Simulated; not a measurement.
The cost of calculations on CuZn2

CuZn2 has 3 atoms, and is taken here with a charge of −1 and with spin multiplicity 1. A run at the PBE0-D4/def2-TZVPD level (150 basis functions) needed 3.0 s, on 4 threads of an Arm Neoverse V1, building on an earlier run. Every run below took under ten seconds.

Neighbour distances: Cu–Zn 2.47 Å. Single points, run with an electronic-structure code. Settings: def2-TZVPD (150 functions); no search from other starts; started from an earlier run. Each run used 4 threads of an Arm Neoverse V1.

Method     Energy (hartree)  HOMO–LUMO gap (eV)  Wall time
PBE-D4     −5198.60135       1.06                1.6 s
r²SCAN-D4  −5199.31187       1.31                3.5 s
PBE0-D4    −5198.61073       1.90                3.0 s

No ratio to PBE-D4 is drawn for r²SCAN-D4 or PBE0-D4, because of a start from an earlier run. The highest filled level lies above zero in at least one run, where the extra charge is then held only by the finite basis.

The PBE0-D4 run was launched with:
    dft run in.yaml --threads 4 --pin off --events-out ev --progress --plain --max-ram 3916MiB

Each time is the wall time of a single run on a host shared with other jobs, which makes it rough. The program was a development build of December 2026, and later builds may differ in speed. Results belong to these settings; their convergence is not shown here.
